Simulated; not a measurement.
# Al5N5 at 11 levels of theory: results, times and hardware

Al5N5 has 10 atoms, and is taken here as neutral and with spin multiplicity 1. A run at the CCSD(T)/def2-SVP level (160 basis functions) finished in 32 s, on 4 threads of an Arm Neoverse V2, building on an earlier run. Every run below took under a minute.

Neighbour distances: Al–Al 2.90 Å, Al–N 1.72 Å. Single points, computed with an electronic-structure code. Settings: no search from other starts. Each one ran with 4 threads of an Arm Neoverse V2.

| Method | Basis | Energy (hartree) | Correlation energy (hartree) | HOMO–LUMO gap (eV) | Wall time | Notes |
| --- | --- | --- | --- | --- | --- | --- |
| PBE-D4 | def2-TZVP (340 functions) | −1485.22724 | – | 2.19 | 6.0 s | started from an earlier run |
| revPBE-D4 | def2-TZVP (340 functions) | −1485.87359 | – | 2.25 | 6.0 s | started from an earlier run |
| r²SCAN-D4 | def2-TZVP (340 functions) | −1485.92834 | – | 2.64 | 12 s | started from an earlier run |
| HF | 6-31G (110 functions) | −1481.54542 | – | 8.98 | 1.1 s |  |
| B3LYP-D4 | 6-31G (110 functions) | −1485.81665 | – | 3.24 | 2.5 s |  |
| HSE06-D4 | def2-TZVP (340 functions) | −1485.26540 | – | 3.35 | 20 s | started from an earlier run; also forces |
| PBE0-D4 | def2-TZVP (340 functions) | −1485.30646 | – | 4.10 | 14 s | started from an earlier run |
| PBE-QIDH | def2-TZVP (340 functions) | −1484.81452 | – | – | 20 s | 30 frozen orbitals; started from an earlier run |
| MP2 | def2-TZVP (340 functions) | −1483.42975 | −1.35996 | – | 13 s | 30 frozen orbitals; started from an earlier run |
| RPA@PBE | def2-TZVP (340 functions) | −1484.00822 | −2.06981 | – | 16 s | 30 frozen orbitals; started from an earlier run |
| CCSD(T) | def2-SVP (160 functions) | −1482.46503 | −1.16941 | – | 32 s | 30 frozen orbitals; started from an earlier run |

With matching settings and hardware, B3LYP-D4/6-31G took about 2.2 times as long as HF/6-31G. No ratio to HF/6-31G is drawn for the other higher levels, since the runs differ in settings.

The CCSD(T)/def2-SVP run was launched with `dft run in.yaml --threads 4 --pin off --events-out ev --progress --plain --max-ram 4787MiB`.

Each time is the wall time of a single run on a host shared with other jobs, which makes it rough. The times of the program are those of a development build of December 2026. The results hold for the settings shown, and need not be converged.
